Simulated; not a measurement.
# CH4F2OZr at 8 levels of theory: results, times and hardware

CH4F2OZr has 9 atoms, and is taken here with a charge of +1 and with spin multiplicity 2. A run at the CCSD(T)/def2-TZVPP level (236 basis functions) finished in 12 s, on one NVIDIA H100 GPU and 2 threads of an AMD EPYC 7R13 (Zen 3). Every run below took under a minute.

Neighbour distances include: Zr–F 1.91 Å, Zr–O 1.91 Å, Zr–C 2.21 Å, O–H 0.95 Å. Single points, computed with an electronic-structure code. Settings: unrestricted; core potential.

| Method | Basis | Energy (hartree) | Correlation energy (hartree) | Wall time | Hardware | Notes |
| --- | --- | --- | --- | --- | --- | --- |
| PBE-D4 | def2-TZVPP (236 functions) | −362.19985 | – | 13 s | 2 threads, AMD EPYC 7R13 (Zen 3) |  |
| r²SCAN-D4 | def2-TZVPP (236 functions) | −362.39103 | – | 17 s | 2 threads, AMD EPYC 7R13 (Zen 3) |  |
| B3LYP-D4 | def2-TZVPP (236 functions) | −362.52877 | – | 13 s | 2 threads, AMD EPYC 7R13 (Zen 3) |  |
| PBE0-D4 | def2-TZVPP (236 functions) | −362.16620 | – | 8.5 s | 2 threads, AMD EPYC 7R13 (Zen 3) |  |
| ωB97M-V | def2-TZVPP (236 functions) | −362.31378 | – | 28 s | 2 threads, AMD EPYC 7R13 (Zen 3) |  |
| B2PLYP | def2-TZVPP (236 functions) | −362.22632 | – | 25 s | 2 threads, AMD EPYC 7R13 (Zen 3) | 4 frozen orbitals |
| MP2 | def2-QZVPP (429 functions) | −361.90767 | −1.36514 | 15 s | 1 × NVIDIA H100 + 2 threads, AMD EPYC 7R13 (Zen 3) | 4 frozen orbitals |
| CCSD(T) | def2-TZVPP (236 functions) | −361.81725 | −1.29477 | 12 s | 1 × NVIDIA H100 + 2 threads, AMD EPYC 7R13 (Zen 3) | 4 frozen orbitals |

No ratio to PBE-D4/def2-TZVPP is drawn for the higher levels, because of different hardware or settings or searches for a lower state.

The CCSD(T)/def2-TZVPP run was launched with `dft run in.yaml --threads 2 --pin off --events-out ev --progress --plain --max-ram 22528MiB --backend cuda --devices 0, --max-vram 18GiB`.

Times are wall-clock times, each measured once on a shared host, where other jobs can slow it. Other jobs may have used the GPU too. The program was a development build of December 2026, and later builds may differ in speed. Unless noted, its times include a search for a lower state from other starts. The results hold for the settings shown, and need not be converged.
